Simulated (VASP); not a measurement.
# Timings for Sr7Cl16: PBE and r²SCAN

The system is a supercell of composition Sr7Cl16 with a charge of −2 per cell. A run at the r²SCAN level (23 atoms, 3×3×3 k mesh) took 49 min in VASP, with 1 MPI rank on an AMD EPYC (Zen 5).

Cell: 23 atoms, edges of 9.858 Å, angles of 60°, 29.46 Å³ per atom. Single points with forces and stress, run with VASP 6.6.1. Settings: plane waves to 520 eV with PAW (Cl, Sr_sv); a 3×3×3 k mesh; no spin polarisation.
- PBE (also fields on a grid): 21 min with 1 MPI rank on an AMD EPYC 7R43 (Zen 3); largest force 0.019 eV/Å
- r²SCAN (also field gradients): 49 min with 1 MPI rank on an AMD EPYC (Zen 5); largest force 0.017 eV/Å

No cost ratio is given, since the runs differ in hardware and settings. The time of r²SCAN includes a first step with PBE, which took 9.1 min.

Each step of the r²SCAN run was launched with `mpirun -np 1 vasp_std > vasp.out`.

Times are wall-clock times, each measured once on a host shared with other jobs, which makes it rough. Results belong to these settings; their convergence is not shown here.
